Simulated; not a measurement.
# C5H6F3N at 3 levels of theory: results, times and hardware

C5H6F3N (SMILES FC(F)C1(F)C=NCC1) has 15 atoms, and is taken here as neutral and with spin multiplicity 1. A run at the CCSD(T)/def2-SVP level (156 basis functions) finished in 64 s, on 4 threads of an Arm Neoverse V2. Every run below took under five minutes.

Neighbour distances: C–F 1.35 to 1.39 Å, C–N 1.27 to 1.46 Å, C–C 1.52 to 1.54 Å, C–H 1.10 to 1.11 Å. Single points, run with an electronic-structure code. Hardware for each run: 4 threads of an Arm Neoverse V2.
- MP2 (def2-TZVPP, 363 functions; 9 frozen orbitals): 13 s; energy −547.55290 hartree, correlation energy −1.75197 hartree
- CCSD(T) (def2-SVP, 156 functions; 9 frozen orbitals): 64 s; energy −546.62153 hartree, correlation energy −1.47261 hartree

No cost ratio is given, since the runs differ in settings.

Another geometry was used too. Neighbour distances: C–F 1.35 to 1.38 Å, C–N 1.25 to 1.44 Å, C–C 1.52 to 1.55 Å, C–H 1.08 to 1.10 Å. Single point, run with an electronic-structure code. Settings: def2-SVP (156 functions); no search from other starts. r²SCAN-D4 took 2.1 s on 4 threads of an Arm Neoverse V2. Result: energy −547.71468 hartree.

The CCSD(T)/def2-SVP run was launched with `dft run input.yaml --threads 4 --pin off --max-ram 7830MiB --events-out events.jsonl --progress --plain --runs-dir runs`.

Each time is the wall time of a single run on a host shared with other jobs, which makes it rough. The times of the program are those of a development build of December 2026. Unless noted, its times include a search for a lower state from other starts. Results belong to these settings; their convergence is not shown here.
